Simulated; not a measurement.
# How long does CCSD(T) take for C4H7ClO2Si?

C4H7ClO2Si (SMILES C=CC1CO[SiH](Cl)O1) has 15 atoms, and is taken here as neutral and with spin multiplicity 1. A run at the CCSD(T)/def2-SVP level (155 basis functions) needed 47 s, on 4 threads of an Arm Neoverse V1. Every run below took under a minute.

Neighbour distances include: Si–Cl 2.07 Å, Si–O 1.68 Å, C–O 1.43 to 1.44 Å, C–C 1.34 to 1.56 Å. Single points, run with an electronic-structure code. Hardware for each run: 4 threads of an Arm Neoverse V1.

| Method | Basis | Energy (hartree) | Correlation energy (hartree) | Wall time | Notes |
| --- | --- | --- | --- | --- | --- |
| MP2 | def2-TZVPP (368 functions) | −1055.38403 | −1.42281 | 13 s | 16 frozen orbitals |
| CCSD(T) | def2-SVP (155 functions) | −1054.56003 | −1.22580 | 47 s | 16 frozen orbitals |

No ratio is drawn from the two times, since the runs differ in settings.

Another geometry was used too. Neighbour distances include: Si–Cl 1.99 Å, Si–O 1.63 to 1.64 Å, C–O 1.40 to 1.41 Å, C–C 1.32 to 1.55 Å. Single point, run with an electronic-structure code. Settings: def2-SVP (155 functions); no search from other starts. r²SCAN-D4 took 2.5 s on 4 threads of an Arm Neoverse V1. Result: energy −1056.17873 hartree.

The CCSD(T)/def2-SVP run was launched with `dft run input.yaml --threads 4 --pin off --max-ram 7830MiB --events-out events.jsonl --progress --plain --runs-dir runs`.

Times are wall-clock times, each measured once on a shared host, where other jobs can slow it. The program was a development build of December 2026, and later builds may differ in speed. Unless noted, its times include a search for a lower state from other starts. Results belong to these settings; their convergence is not shown here.
